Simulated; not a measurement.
# The cost of calculations on C5H4N2S2

C5H4N2S2 (SMILES N#Cc1nscc1CS) has 13 atoms, and is taken here as neutral and with spin multiplicity 1. A run at the CCSD(T)/def2-SVP level (154 basis functions) needed 48 s, on 4 threads of an Arm Neoverse V1. Every run below took under a minute.

Neighbour distances include: N–S 1.65 Å, C–S 1.72 to 1.84 Å, C–N 1.17 to 1.33 Å, C–C 1.38 to 1.50 Å. Single points, computed with an electronic-structure code. Each one ran with 4 threads of an Arm Neoverse V1.

| Method | Basis | Energy (hartree) | Correlation energy (hartree) | Wall time | Notes |
| --- | --- | --- | --- | --- | --- |
| MP2 | def2-TZVPP (357 functions) | −1097.24866 | −1.52797 | 14 s | 17 frozen orbitals |
| CCSD(T) | def2-SVP (154 functions) | −1096.43000 | −1.33569 | 48 s | 17 frozen orbitals |

No ratio is drawn from the two times, since the runs differ in settings.

Another geometry was used too. Neighbour distances include: N–S 1.62 Å, C–S 1.71 to 1.84 Å, C–N 1.15 to 1.32 Å, C–C 1.37 to 1.48 Å. Single point, run with an electronic-structure code. Settings: def2-SVP (154 functions); no search from other starts. r²SCAN-D4 took 2.6 s on 4 threads of an Arm Neoverse V1. Result: energy −1098.09154 hartree.

The CCSD(T)/def2-SVP run was launched with `dft run input.yaml --threads 4 --pin off --max-ram 7830MiB --events-out events.jsonl --progress --plain --runs-dir runs`.

Each time is the wall time of a single run on a host shared with other jobs, which makes it rough. The program was a development build of December 2026, and later builds may differ in speed. Unless noted, its times include a search for a lower state from other starts. The results hold for the settings shown, and need not be converged.
